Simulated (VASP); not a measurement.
# SiCl5 at 2 levels of theory: results, times and hardware

The system is a crystal of composition SiCl5. A run at the r²SCAN level (6 atoms, 6×6×6 k mesh) took 18 min in VASP, with 1 MPI rank on an Intel Xeon.

Cell: 6 atoms, space group P3m1, edges of 7.402, 7.402 and 6.352 Å, angles of 90°, 90° and 120°, 50.23 Å³ per atom. Single points with forces and stress, run with VASP 6.6.1. Settings: a 6×6×6 k mesh; no spin polarisation.

| Method | Basis | Gap (eV) | Pressure (GPa) | Largest force (eV/Å) | Wall time | Hardware |
| --- | --- | --- | --- | --- | --- | --- |
| PBE | PAW (Cl, Si), 500 eV | none | −0.1 | 0.055 | 3.1 min | 1 MPI rank, AMD EPYC (Zen 5) |
| r²SCAN | PAW (Cl, Si), 550 eV | none | −0.7 | 0.347 | 18 min | 1 MPI rank, Intel Xeon |

No ratio is drawn from the two times, since the runs differ in hardware and settings. The time of r²SCAN includes a first step with PBE, which took 4.3 min.

Each step of the r²SCAN run was launched with `mpirun -np 1 vasp_std > vasp.out`.

Each time is the wall time of a single run on a host shared with other jobs, which makes it rough. The results hold for the settings shown, and need not be converged.
